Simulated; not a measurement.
# What PBE and CCSD(T) cost for C2H5BN

C2H5BN has 9 atoms, and is taken here with a charge of +1 and with spin multiplicity 1. A run at the CCSD(T)/def2-TZVPP level (194 basis functions) took 54 s, on 2 threads of an Intel Xeon Platinum 8175M (Skylake). Every run below took under a minute.

Neighbour distances include: C–C 1.21 Å, B–N 1.56 Å, B–C 1.47 Å, N–H 1.02 to 1.03 Å. Single points, computed with an electronic-structure code. Settings: def2-TZVPP (194 functions). Hardware for each run: 2 threads of an Intel Xeon Platinum 8175M (Skylake).
- PBE-D4: 2.6 s; energy −158.36510 hartree
- r²SCAN-D4: 4.7 s; energy −158.48101 hartree
- B3LYP-D4: 4.3 s; energy −158.59797 hartree
- PBE0-D4: 3.7 s; energy −158.38104 hartree, HOMO–LUMO gap 5.70 eV
- ωB97M-V: 11 s; energy −158.50738 hartree
- CCSD(T) (4 frozen orbitals): 54 s; energy −158.23172 hartree, correlation energy −0.65852 hartree

On like hardware and at like settings, r²SCAN-D4 took about 1.8 times as long as PBE-D4, ωB97M-V about 4.3 times and CCSD(T) about 21 times.

The CCSD(T) run was launched with `dft run in.yaml --threads 2 --pin off --events-out ev --progress --plain --max-ram 4352MiB`.

Each time is the wall time of a single run on a shared host, where other jobs can slow it. The times of the program are those of a development build of December 2026. Unless noted, its times include a search for a lower state from other starts. The results hold for the settings shown, and need not be converged.
